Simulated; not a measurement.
# What r²SCAN and CCSD(T) cost for C5H4OSe

C5H4OSe (SMILES O=Cc1cc[se]c1) has 11 atoms, and is taken here as neutral and with spin multiplicity 1. A run at the CCSD(T)/def2-SVP level (136 basis functions) finished in 32 s, on 4 threads of an Arm Neoverse V1. Every run below took under a minute.

Neighbour distances: C–Se 1.84 to 1.86 Å, C–O 1.21 Å, C–C 1.36 to 1.47 Å, C–H 1.09 to 1.12 Å. Single points, computed with an electronic-structure code. Hardware for each run: 4 threads of an Arm Neoverse V1.
- MP2 (def2-TZVPP, 290 functions; 15 frozen orbitals): 9.3 s; energy −2667.72838 hartree, correlation energy −1.28780 hartree
- CCSD(T) (def2-SVP, 136 functions; 15 frozen orbitals): 32 s; energy −2666.97229 hartree, correlation energy −1.13412 hartree

No cost ratio is given, since the runs differ in settings.

Another geometry was used too. Neighbour distances: C–Se 1.83 to 1.86 Å, C–O 1.21 Å, C–C 1.35 to 1.46 Å, C–H 1.08 to 1.11 Å. Single point, computed with an electronic-structure code. Settings: def2-SVP (136 functions); no search from other starts. r²SCAN-D4 took 2.0 s on 4 threads of an Arm Neoverse V1. Result: energy −2669.04432 hartree.

The CCSD(T)/def2-SVP run was launched with `dft run input.yaml --threads 4 --pin off --max-ram 7830MiB --events-out events.jsonl --progress --plain --runs-dir runs`.

Times are wall-clock times, each measured once on a host shared with other jobs, which makes it rough. The program was a development build of December 2026, and later builds may differ in speed. Unless noted, its times include a search for a lower state from other starts. The results hold for the settings shown, and need not be converged.
